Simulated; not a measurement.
# The cost of calculations on C5H13P

C5H13P (SMILES CCP(C)CC) has 19 atoms, and is taken here as neutral and with spin multiplicity 1. A run at the CCSD(T)/def2-SVP level (153 basis functions) took 9.0 s, on 4 threads of an Intel Xeon 6975P-C (Granite Rapids). Every run below took under ten seconds.

Neighbour distances: C–P 1.84 to 1.85 Å, C–C 1.52 Å, C–H 1.09 to 1.10 Å. Single points, computed with an electronic-structure code. Hardware for each run: 4 threads of an Intel Xeon 6975P-C (Granite Rapids).

| Method | Basis | Energy (hartree) | Correlation energy (hartree) | HOMO–LUMO gap (eV) | Dipole (D) | Wall time | Notes |
| --- | --- | --- | --- | --- | --- | --- | --- |
| LDA | def2-TZVPP (379 functions) | −536.63683 | – | 5.17 | – | 1.7 s |  |
| BLYP-D4 | def2-TZVPP (379 functions) | −539.70249 | – | 5.20 | – | 2.5 s |  |
| B97M-V | def2-TZVPP (379 functions) | −539.72648 | – | 5.69 | – | 8.0 s |  |
| r²SCAN-D4 | def2-TZVPP (379 functions) | −539.65439 | – | 5.99 | 1.37 | 4.4 s | also forces |
| CAM-B3LYP-D4 | def2-TZVPP (379 functions) | −539.70314 | – | 9.32 | – | 4.3 s |  |
| HSE06-D4 | def2-TZVPP (379 functions) | −539.41907 | – | 6.43 | – | 4.3 s |  |
| PBE0-D4 | def2-TZVPP (379 functions) | −539.44024 | – | 7.20 | – | 3.8 s |  |
| PBE-QIDH | def2-TZVPP (379 functions) | −539.31790 | – | – | – | 8.5 s | 10 frozen orbitals |
| MP2 | def2-TZVPP (379 functions) | −538.78444 | −1.04861 | – | – | 6.0 s | 10 frozen orbitals |
| RPA@PBE | def2-TZVPP (379 functions) | −539.46761 | −1.79385 | – | – | 7.5 s | 10 frozen orbitals |
| CCSD(T) | def2-SVP (153 functions) | −538.36729 | −0.96745 | – | – | 9.0 s | 10 frozen orbitals |

With matching settings and hardware, PBE-QIDH/def2-TZVPP took about 5.0 times as long as LDA/def2-TZVPP, MP2/def2-TZVPP about 3.5 times and RPA@PBE/def2-TZVPP about 4.4 times. No ratio to LDA/def2-TZVPP is drawn for r²SCAN-D4/def2-TZVPP or CCSD(T)/def2-SVP, since the runs differ in settings.

The CCSD(T)/def2-SVP run was launched with `dft run in.yaml --threads 4 --pin off --events-out ev --progress --plain --max-ram 11315MiB`.

Each time is the wall time of a single run on a shared host, where other jobs can slow it. The times of the program are those of a development build of December 2026. Unless noted, its times include a search for a lower state from other starts. Results belong to these settings; their convergence is not shown here.
